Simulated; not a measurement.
# The cost of calculations on SiN2H6O

SiN2H6O has 10 atoms, and is taken here as neutral and with spin multiplicity 1. A run at the CCSD(T)/def2-TZVPP level (219 basis functions) took 55 s, on 4 threads of an Arm Neoverse V2. Every run below took under a minute.

Neighbour distances: Si–O 1.71 Å, Si–N 1.76 to 2.09 Å, O–H 0.96 Å, N–H 1.01 to 1.02 Å. The geometry need not be a minimum. Single points, computed with an electronic-structure code. Each run used 4 threads of an Arm Neoverse V2.

| Method | Basis | Energy (hartree) | Correlation energy (hartree) | HOMO–LUMO gap (eV) | Wall time | Notes |
| --- | --- | --- | --- | --- | --- | --- |
| BLYP-D4 | def2-TZVPP (219 functions) | −477.94991 | – | – | 1.4 s |  |
| PBE-D4 | def2-TZVPP (219 functions) | −477.62927 | – | – | 1.2 s |  |
| B97M-V | def2-TZVPP (219 functions) | −477.86977 | – | – | 4.7 s |  |
| r²SCAN-D4 | def2-TZVPP (219 functions) | −477.86181 | – | – | 2.1 s |  |
| HF | STO-3G (30 functions) | −470.40412 | – | – | 0.10 s |  |
| B3LYP-D4 | def2-TZVPP (219 functions) | −478.02535 | – | – | 1.4 s |  |
| PBE0-D4 | def2-TZVPP (219 functions) | −477.66101 | – | 5.52 | 1.6 s |  |
| ωB97M-V | def2-TZVPP (219 functions) | −477.90118 | – | – | 4.6 s |  |
| B2PLYP | def2-TZVPP (219 functions) | −477.73233 | – | – | 2.9 s | 8 frozen orbitals |
| MP2 | def2-QZVPP (421 functions) | −477.22318 | −0.86431 | – | 11 s | 8 frozen orbitals |
| RPA@PBE | def2-TZVPP (219 functions) | −477.57846 | −1.28594 | – | 3.7 s | 8 frozen orbitals |
| CCSD(T) | def2-TZVPP (219 functions) | −477.20376 | −0.86377 | – | 55 s | 8 frozen orbitals |

At the same numerical settings on the same kind of machine, B2PLYP/def2-TZVPP took about 2.4 times as long as PBE-D4/def2-TZVPP, RPA@PBE/def2-TZVPP about 3.1 times and CCSD(T)/def2-TZVPP about 45 times. No ratio to PBE-D4/def2-TZVPP is drawn for MP2/def2-QZVPP, since the runs differ in settings.

The CCSD(T)/def2-TZVPP run was launched with `dft run in.yaml --threads 4 --pin off --events-out ev --progress --plain --max-ram 9574MiB`.

Each time is the wall time of a single run on a shared host, where other jobs can slow it. The times of the program are those of a development build of December 2026. Unless noted, its times include a search for a lower state from other starts. The results hold for the settings shown, and need not be converged.
